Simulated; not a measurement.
C2H6ClGa at 8 levels of theory: results, times and hardware

C2H6ClGa has 10 atoms, and is taken here with a charge of +1 and with spin multiplicity 2. A run at the CCSD(T)/def2-TZVPP level (236 basis functions) took 20 s, on one NVIDIA H100 GPU and 2 threads of an AMD EPYC 7R13 (Zen 3). Every run below took under a minute.

Neighbour distances: Ga–Cl 2.17 Å, Ga–C 1.96 Å, C–H 1.09 Å. Single points, run with an electronic-structure code. Settings: unrestricted.

Method     Basis                       Energy (hartree)  Correlation energy (hartree)  Wall time  Hardware                                            Notes
PBE-D4     def2-TZVPP (236 functions)  −2464.05314       –                             9.0 s      2 threads, AMD EPYC 7R13 (Zen 3)
r²SCAN-D4  def2-TZVPP (236 functions)  −2464.55103       –                             17 s       2 threads, AMD EPYC 7R13 (Zen 3)
B3LYP-D4   def2-TZVPP (236 functions)  −2464.71855       –                             13 s       2 threads, AMD EPYC 7R13 (Zen 3)
PBE0-D4    def2-TZVPP (236 functions)  −2464.13415       –                             16 s       2 threads, AMD EPYC 7R13 (Zen 3)
ωB97M-V    def2-TZVPP (236 functions)  −2464.44259       –                             39 s       2 threads, AMD EPYC 7R13 (Zen 3)
B2PLYP     def2-TZVPP (236 functions)  −2464.05663       –                             29 s       2 threads, AMD EPYC 7R13 (Zen 3)                    16 frozen orbitals
MP2        def2-QZVPP (453 functions)  −2462.83152       −1.02831                      21 s       1 × NVIDIA H100 + 2 threads, AMD EPYC 7R13 (Zen 3)  16 frozen orbitals
CCSD(T)    def2-TZVPP (236 functions)  −2462.56870       −0.82218                      20 s       1 × NVIDIA H100 + 2 threads, AMD EPYC 7R13 (Zen 3)  16 frozen orbitals

No ratio to PBE-D4/def2-TZVPP is drawn for the higher levels, because of different hardware or settings or searches for a lower state.

The CCSD(T)/def2-TZVPP run was launched with:
    dft run in.yaml --threads 2 --pin off --events-out ev --progress --plain --max-ram 32768MiB --backend cuda --devices 0, --max-vram 18GiB

Each time is the wall time of a single run on a shared host, where other jobs can slow it. Other jobs may have used the GPU too. The times of the program are those of a development build of December 2026. Unless noted, its times include a search for a lower state from other starts. Results belong to these settings; their convergence is not shown here.
